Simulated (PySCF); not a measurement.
# What mPW1PW91 and PBE0 cost for C5H8BFO2

C5H8BFO2 (SMILES C=CC1COBOC1F) has 17 atoms, and is taken here as neutral and with spin multiplicity 1. An NMR calculation at the PBE0/pcSseg-1 level (193 basis functions) took 24 s in PySCF, on 1 thread of an Arm Neoverse V2. Every run below took under a minute.

Neighbour distances include: C–F 1.37 Å, C–O 1.38 to 1.41 Å, B–O 1.35 to 1.37 Å, C–C 1.33 to 1.53 Å. NMR calculations, run with PySCF 2.14.0 (with in-house routines). Settings: pcSseg-1 (193 functions); density fitting. Each run used 1 thread of an Arm Neoverse V2.

| Method | Mean C shielding (ppm) | Mean H shielding (ppm) | HOMO–LUMO gap (eV) | Wall time | Notes |
| --- | --- | --- | --- | --- | --- |
| PBE0 | 89.1 | 26.34 | 7.76 | 24 s | continuum solvent, methanol |
| mPW1PW91 | 88.5 | 26.59 | 7.75 | 23 s |  |

No cost ratio is given, since the runs differ in settings.

Times are wall-clock times, each measured once on a shared host, where other jobs can slow it. The results hold for the settings shown, and need not be converged.
